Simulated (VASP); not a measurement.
# YAlO3: results and run times by method

The system is a crystal of composition YAlO3. A run at the r²SCAN level (10 atoms, 5×5×2 k mesh) finished in 11 min in VASP, with 1 MPI rank on an AMD EPYC (Zen 5).

Cell: 10 atoms, space group P6_3/mmc, edges of 3.680, 3.680 and 10.520 Å, angles of 90°, 90° and 120°, 12.34 Å³ per atom. Single points with forces and stress, run with VASP 6.6.1. Settings: a 5×5×2 k mesh; no spin polarisation. Each one ran with 1 MPI rank on an AMD EPYC (Zen 5).

| Method | Basis | Gap (eV) | Pressure (GPa) | Largest force (eV/Å) | Wall time | Notes |
| --- | --- | --- | --- | --- | --- | --- |
| PBE | PAW (Al, O, Y_sv), 600 eV | 3.19 | −3.4 | 1.963 | 2.6 min |  |
| r²SCAN | PAW (Al, O, Y_sv), 660 eV | 3.78 | −7.3 | 2.266 | 11 min | also fields on a grid |

No ratio is drawn from the two times, since the runs differ in settings. The forces show that the atoms are well away from equilibrium. The time of r²SCAN includes a first step with PBE, which took 2.9 min.

Each step of the r²SCAN run was launched with `mpirun -np 1 vasp_std > vasp.out`.

Each time is the wall time of a single run on a host shared with other jobs, which makes it rough. Gaps are read on the k mesh, which can miss the band edges. The results hold for the settings shown, and need not be converged.
